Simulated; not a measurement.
# CH5O: results and run times by method

CH5O has 7 atoms, and is taken here as neutral and with spin multiplicity 2. A run at the CCSD(T)/def2-TZVPP level (132 basis functions) took 3.7 min, on 4 threads of an AMD EPYC. Every run below took under five minutes.

Neighbour distances: C–O 1.37 Å, C–H 1.08 to 1.10 Å. No bond of normal length joins H, CH3O and H, which come within 1.03 Å. The geometry need not be a minimum. Single points with forces, run with an electronic-structure code. Settings: def2-TZVPP (132 functions); unrestricted. Each run used 4 threads of an AMD EPYC.

| Method | Energy (hartree) | Correlation energy (hartree) | Dipole (D) | Wall time | Notes |
| --- | --- | --- | --- | --- | --- |
| PBE-D4 | −116.11889 | – | 1.42 | 7.0 s |  |
| B97M-V | −116.22638 | – | 1.46 | 16 s |  |
| r²SCAN-D4 | −116.19117 | – | 1.44 | 10 s |  |
| HSE06-D4 | −116.11264 | – | 1.45 | 9.5 s |  |
| PBE0-D4 | −116.11891 | – | 1.45 | 8.0 s |  |
| ωB97M-V | −116.18289 | – | 1.47 | 35 s |  |
| CCSD(T) | −116.02265 | −0.47332 | – | 3.7 min | 2 frozen orbitals |

No ratio to PBE-D4 is drawn for the higher levels, because of different settings or searches for a lower state.

The CCSD(T) run was launched with `dft run in.yaml --threads 4 --pin off --events-out ev --progress --plain --max-ram 5222MiB`.

Each time is the wall time of a single run on a shared host, where other jobs can slow it. The times of the program are those of a development build of December 2026. Unless noted, its times include a search for a lower state from other starts. Results belong to these settings; their convergence is not shown here.
